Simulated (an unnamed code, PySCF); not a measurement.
The cost of calculations on C5H7F3N

C5H7F3N (SMILES FC(F)=C(F)C1C[NH2+]C1) has 16 atoms, and is taken here with a charge of +1 and with spin multiplicity 1.

Neighbour distances include: C–F 1.30 to 1.35 Å, C–N 1.49 Å, C–C 1.33 to 1.55 Å, N–H 1.02 to 1.03 Å. Single points, run with the unnamed code. Each one ran with 4 threads of an Intel Xeon 6975P-C (Granite Rapids).

Method     Basis                     Energy (hartree)  Wall time  Notes
r²SCAN-D4  def2-SVP (161 functions)  −548.02185        1.1 s      no search from other starts
HF         STO-3G (52 functions)     −538.75030        0.18 s

No cost ratio is given, since the runs differ in settings.

Neighbour distances include: C–F 1.30 to 1.35 Å, C–N 1.49 Å, C–C 1.33 to 1.55 Å, N–H 1.02 to 1.03 Å. TDDFT calculation with polarisability, computed with PySCF 2.14.0 (with in-house routines). Settings: def2-SVPD (245 functions); density fitting; X3LYP (6 singlets and 5 triplets). Result: lowest singlet excitation 5.47 eV, HOMO–LUMO gap 6.28 eV.

The r²SCAN-D4/def2-SVP run was launched with:
    dft run input.yaml --threads 4 --pin off --max-ram 7830MiB --events-out events.jsonl --progress --plain --runs-dir runs

Each time is the wall time of a single run on a host shared with other jobs, which makes it rough. The unnamed code was a development build of December 2026, and later builds may differ in speed. Unless noted, its times include a search for a lower state from other starts. The results hold for the settings shown, and need not be converged.
